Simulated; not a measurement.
# What r²SCAN and HSE06 cost for Al47SnN48H

The system is a supercell of composition Al47SnN48H. A run at the HSE06 level (97 atoms, 1×1×1 shifted k mesh) took 4.6 min, on 7 threads of an Arm Neoverse V2. Every run below took under five minutes.

Cell: 97 atoms, edges of 9.341, 10.787 and 9.967 Å, angles of 90°, 10.35 Å³ per atom. Single points with forces, populations and analysis of states, computed with an electronic-structure code. Settings: a 1×1×1 shifted k mesh; no spin polarisation; symmetry off. Each run used 7 threads of an Arm Neoverse V2.

| Method | Basis | Gap (eV) | Largest force (eV/Å) | Wall time |
| --- | --- | --- | --- | --- |
| r²SCAN | PAW, 500 eV | 3.58 | 0.144 | 50 s |
| HSE06 | PAW, 420 eV | 4.42 | 0.199 | 4.6 min |

No ratio is drawn from the two times, since the runs differ in settings.

The HSE06 run was launched with `dft run in.yaml --threads 7 --pin off --max-ram 26600MiB --runs-dir r --events-out ev --progress --plain`.

Each time is the wall time of a single run on a host shared with other jobs, which makes it rough. The times of the program are those of a development build of December 2026. Gaps lie between the cell's highest filled and lowest empty level on the k mesh. Results belong to these settings; their convergence is not shown here.
